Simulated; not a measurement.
# The cost of calculations on CHGaInP

CHGaInP has 5 atoms, and is taken here as neutral and with spin multiplicity 1. A run at the r²SCAN-D4/def2-SVP level (95 basis functions) needed 4.5 s, on 1 thread of an AMD EPYC 7R43 (Zen 3). Every run below took under ten seconds.

Neighbour distances include: In–Ga 2.96 Å, In–P 2.85 Å, In–C 2.71 Å, Ga–C 2.21 Å. Single points, run with an electronic-structure code. Each run used 1 thread of an AMD EPYC 7R43 (Zen 3).
- r²SCAN-D4 (def2-SVP, 95 functions; no search from other starts; core potential): 4.5 s; energy −2494.62637 hartree, HOMO–LUMO gap 2.37 eV
- HF (STO-3G, 60 functions): 6.3 s; energy −7958.48858 hartree

No ratio is drawn from the two times, since the runs differ in settings.

The r²SCAN-D4/def2-SVP run was launched with `dft run input.yaml --threads 1 --pin off --max-ram 2610MiB --events-out events.jsonl --progress --plain --runs-dir runs`.

Each time is the wall time of a single run on a host shared with other jobs, which makes it rough. The program was a development build of December 2026, and later builds may differ in speed. Unless noted, its times include a search for a lower state from other starts. Results belong to these settings; their convergence is not shown here.
